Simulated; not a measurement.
# How long does HSE06 take for Ga27SiAs27?

The system is a supercell of composition Ga27SiAs27 with a charge of +1 per cell. A run at the HSE06 level (55 atoms, 1×1×1 shifted k mesh) needed 2.3 min, on one NVIDIA H100 GPU and 2 threads of an AMD EPYC 7R13 (Zen 3), building on an earlier run.

Cell: 55 atoms, edges of 12.017 Å, angles of 60°, 22.31 Å³ per atom. Single points with forces, run with an electronic-structure code. Settings: spin-polarised; total moment held. Each run used one NVIDIA H100 GPU and 2 threads of an AMD EPYC 7R13 (Zen 3).
- r²SCAN (plane waves to 500 eV with PAW (an earlier set); 2×2×2 shifted mesh): 15 s; no gap, largest force 0.086 eV/Å, net moment 1.00 μB
- HSE06 (plane waves to 420 eV with PAW (an earlier set); 1×1×1 shifted mesh; started from an earlier run; also populations, field gradients and analysis of states): 2.3 min; largest force 0.280 eV/Å

No cost ratio is given, since the runs differ in settings. At one k point in this cell, the results of HSE06 may be off.

Each time is the wall time of a single run on a shared host, where other jobs can slow it. Other jobs may have used the GPU too. The times of the program are those of a development build of December 2026. With spin, its times can include a search for a lower state. Results belong to these settings; their convergence is not shown here.
